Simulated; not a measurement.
# Timings for C2H4BFN: HF and r²SCAN

C2H4BFN (SMILES F[BH2-]C1=NC1) has 9 atoms, and is taken here with a charge of −1 and with spin multiplicity 1. A run at the r²SCAN-D4/def2-SVPD level (135 basis functions) needed 4.8 s, on 2 threads of an AMD EPYC (Zen 3). Every run below took under ten seconds.

Neighbour distances include: B–F 1.44 Å, C–N 1.27 to 1.47 Å, C–C 1.47 Å, B–C 1.58 Å. Single points, computed with an electronic-structure code. Hardware for each run: 2 threads of an AMD EPYC (Zen 3).
- r²SCAN-D4 (def2-SVPD, 135 functions; no search from other starts): 4.8 s; energy −257.77557 hartree
- HF (STO-3G, 29 functions): 0.73 s; energy −253.15391 hartree

No cost ratio is given, since the runs differ in settings.

The r²SCAN-D4/def2-SVPD run was launched with `dft run input.yaml --threads 2 --pin off --max-ram 4350MiB --events-out events.jsonl --progress --plain --runs-dir runs`.

Times are wall-clock times, each measured once on a host shared with other jobs, which makes it rough. The times of the program are those of a development build of December 2026. Unless noted, its times include a search for a lower state from other starts. Results belong to these settings; their convergence is not shown here.
